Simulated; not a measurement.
# C2H3BFNO at 11 levels of theory: results, times and hardware

C2H3BFNO (SMILES N#CCB(O)F) has 9 atoms, and is taken here as neutral and with spin multiplicity 1. A run at the CCSD(T)/def2-TZVPP level (228 basis functions) needed 2.5 min, on 4 threads of an Arm Neoverse V1. Every run below took under five minutes.

Neighbour distances include: B–F 1.33 Å, C–N 1.15 Å, B–O 1.35 Å, C–C 1.45 Å. Single points, run with an electronic-structure code. Each run used 4 threads of an Arm Neoverse V1.

| Method | Basis | Energy (hartree) | Correlation energy (hartree) | HOMO–LUMO gap (eV) | Dipole (D) | Wall time | Notes |
| --- | --- | --- | --- | --- | --- | --- | --- |
| LDA | def2-TZVPP (228 functions) | −330.33171 | – | 6.79 | – | 1.2 s |  |
| BLYP-D4 | def2-TZVPP (228 functions) | −332.88218 | – | 6.86 | – | 1.8 s |  |
| B97M-V | def2-TZVPP (228 functions) | −332.88558 | – | 7.61 | – | 7.5 s |  |
| r²SCAN-D4 | def2-TZVPP (228 functions) | −332.76935 | – | 7.59 | 4.85 | 4.5 s | also forces |
| HSE06-D4 | def2-TZVPP (228 functions) | −332.55778 | – | 8.53 | – | 2.8 s |  |
| LC-ωPBE | def2-TZVPP (228 functions) | −332.72210 | – | 14.30 | – | 2.3 s |  |
| PBE0-D4 | def2-TZVPP (228 functions) | −332.57407 | – | 9.33 | – | 2.5 s |  |
| PBE-QIDH | def2-TZVPP (228 functions) | −332.52517 | – | – | – | 5.0 s | 6 frozen orbitals |
| MP2 | def2-QZVPP (432 functions) | −332.36283 | −1.16156 | – | – | 19 s | 6 frozen orbitals |
| RPA@PBE | def2-TZVPP (228 functions) | −332.78666 | −1.66059 | – | – | 4.9 s | 6 frozen orbitals |
| CCSD(T) | def2-TZVPP (228 functions) | −332.32532 | −1.13842 | – | – | 2.5 min | 6 frozen orbitals |

On like hardware and at like settings, PBE-QIDH/def2-TZVPP took about 4.3 times as long as LDA/def2-TZVPP, RPA@PBE/def2-TZVPP about 4.2 times and CCSD(T)/def2-TZVPP about 130 times. No ratio to LDA/def2-TZVPP is drawn for r²SCAN-D4/def2-TZVPP or MP2/def2-QZVPP, since the runs differ in settings.

The CCSD(T)/def2-TZVPP run was launched with `dft run in.yaml --threads 4 --pin off --events-out ev --progress --plain --max-ram 10444MiB`.

Each time is the wall time of a single run on a host shared with other jobs, which makes it rough. The times of the program are those of a development build of December 2026. Unless noted, its times include a search for a lower state from other starts. Results belong to these settings; their convergence is not shown here.
